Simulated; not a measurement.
CH5NO3 at 2 levels of theory: results, times and hardware

CH5NO3 (SMILES N=C(O)O.O) has 10 atoms, and is taken here as neutral and with spin multiplicity 1. A run at the r²SCAN-D4/def2-SVP level (95 basis functions) finished in 2.4 s, on 2 threads of an Intel Xeon at 2.5 GHz (Skylake/Cascade Lake).

Neighbour distances: C–O 1.33 to 1.34 Å, C–N 1.26 Å, O–H 0.96 to 0.99 Å, N–H 1.01 Å. No bond of normal length joins CH3NO2 and H2O, which come within 1.73 Å. Single points, computed with an electronic-structure code. Each run used 2 threads of an Intel Xeon at 2.5 GHz (Skylake/Cascade Lake).

Method     Basis                    Energy (hartree)  Wall time  Notes
r²SCAN-D4  def2-SVP (95 functions)  −321.15254        2.4 s      no search from other starts
HF         STO-3G (30 functions)    −315.51289        0.29 s

No ratio is drawn from the two times, since the runs differ in settings.

The r²SCAN-D4/def2-SVP run was launched with:
    dft run input.yaml --threads 2 --pin off --max-ram 4350MiB --events-out events.jsonl --progress --plain --runs-dir runs

Each time is the wall time of a single run on a shared host, where other jobs can slow it. The program was a development build of December 2026, and later builds may differ in speed. Unless noted, its times include a search for a lower state from other starts. Results belong to these settings; their convergence is not shown here.
